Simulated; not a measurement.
# CH5LiOSi: results and run times by method

CH5LiOSi has 9 atoms, and is taken here as neutral and with spin multiplicity 1. A run at the CCSD(T)/def2-TZVPP level (193 basis functions) finished in 49 s, on 2 threads of an Arm Neoverse V2. Every run below took under a minute.

Neighbour distances include: Si–O 1.77 Å, Si–C 1.86 Å, Li–Si 2.48 Å, C–O 1.49 Å. Single points, computed with an electronic-structure code. Settings: def2-TZVPP (193 functions). Each one ran with 2 threads of an Arm Neoverse V2.

| Method | Energy (hartree) | Correlation energy (hartree) | HOMO–LUMO gap (eV) | Wall time | Notes |
| --- | --- | --- | --- | --- | --- |
| PBE-D4 | −413.09558 | – | – | 2.0 s |  |
| r²SCAN-D4 | −413.31114 | – | – | 4.1 s |  |
| B3LYP-D4 | −413.44741 | – | – | 2.5 s |  |
| PBE0-D4 | −413.13326 | – | 4.80 | 2.7 s |  |
| ωB97M-V | −413.32296 | – | – | 8.5 s |  |
| CCSD(T) | −412.72170 | −0.65556 | – | 49 s | 7 frozen orbitals |

On like hardware and at like settings, r²SCAN-D4 took about 2.0 times as long as PBE-D4, ωB97M-V about 4.2 times and CCSD(T) about 24 times.

The CCSD(T) run was launched with `dft run in.yaml --threads 2 --pin off --events-out ev --progress --plain --max-ram 4352MiB`.

Each time is the wall time of a single run on a host shared with other jobs, which makes it rough. The times of the program are those of a development build of December 2026. Unless noted, its times include a search for a lower state from other starts. Results belong to these settings; their convergence is not shown here.
